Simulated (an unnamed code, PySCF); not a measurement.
# The cost of calculations on C3H2N

C3H2N has 6 atoms, and is taken here with a charge of +1 and with spin multiplicity 3, which need not be its ground state. A run at the PBE0-D3(BJ)/ma-def2-TZVP level (152 basis functions) needed 8.9 s in PySCF, on 1 thread of an Arm Neoverse N1.

Neighbour distances: C–N 1.24 Å, C–C 1.23 to 1.36 Å, N–H 1.02 Å, C–H 1.08 Å. Single point, computed with PySCF 2.14.0 (with in-house routines). Settings: ma-def2-TZVP (152 functions); unrestricted; density fitting. PBE0-D3(BJ) took 8.9 s on 1 thread of an Arm Neoverse N1. Result: energy −169.59163 hartree.

Another geometry was used too. Neighbour distances: C–N 1.15 Å, C–C 1.21 to 1.34 Å, N–H 1.00 Å, C–H 1.06 Å. Single point, run with the unnamed code. Settings: def2-SVP (66 functions); unrestricted; no search from other starts; r²SCAN-D4. Result: energy −169.49943 hartree.

The r²SCAN-D4/def2-SVP run was launched with `dft run input.yaml --threads 1 --pin off --max-ram 2610MiB --events-out events.jsonl --progress --plain --runs-dir runs`.

Each time is the wall time of a single run on a shared host, where other jobs can slow it. The results hold for the settings shown, and need not be converged.
